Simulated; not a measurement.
# WPd3N4: results and run times by method

The system is a crystal of composition WPd3N4. A relaxation of cell and atoms at the r²SCAN+rVV10 level (8 atoms, 8×8×8 k mesh) took 4.0 min, on 4 threads of an Arm Neoverse V1. Every run below took under five minutes.

Starting cell: 8 atoms, space group R3m, edges of 10.883 Å, angles of 17.6°, 12.83 Å³ per atom. Relaxation of cell and atoms, run with an electronic-structure code. Settings: plane waves to 500 eV with PAW; an 8×8×8 k mesh; no spin polarisation. r²SCAN+rVV10 took 4.0 min on 4 threads of an Arm Neoverse V1. Result: relaxed volume 13.12 Å³/atom, no gap.

Starting cell: 8 atoms, space group R3m, edges of 11.308 Å, angles of 17.5°, 14.23 Å³ per atom. Relaxation of cell and atoms, run with an electronic-structure code. Settings: plane waves to 420 eV with PAW; an 8×8×8 k mesh; no spin polarisation. PBEsol took 1.8 min on 4 threads of an Arm Neoverse V1. Result: relaxed volume 12.83 Å³/atom, no gap.

The r²SCAN+rVV10 run was launched with `dft run input.yaml --threads 4 --pin off --max-ram 4608MiB --backend cpu --events-out ev --progress --plain --runs-dir out`.

Each time is the wall time of a single run on a shared host, where other jobs can slow it. The times of the program are those of a development build of December 2026. The results hold for the settings shown, and need not be converged.
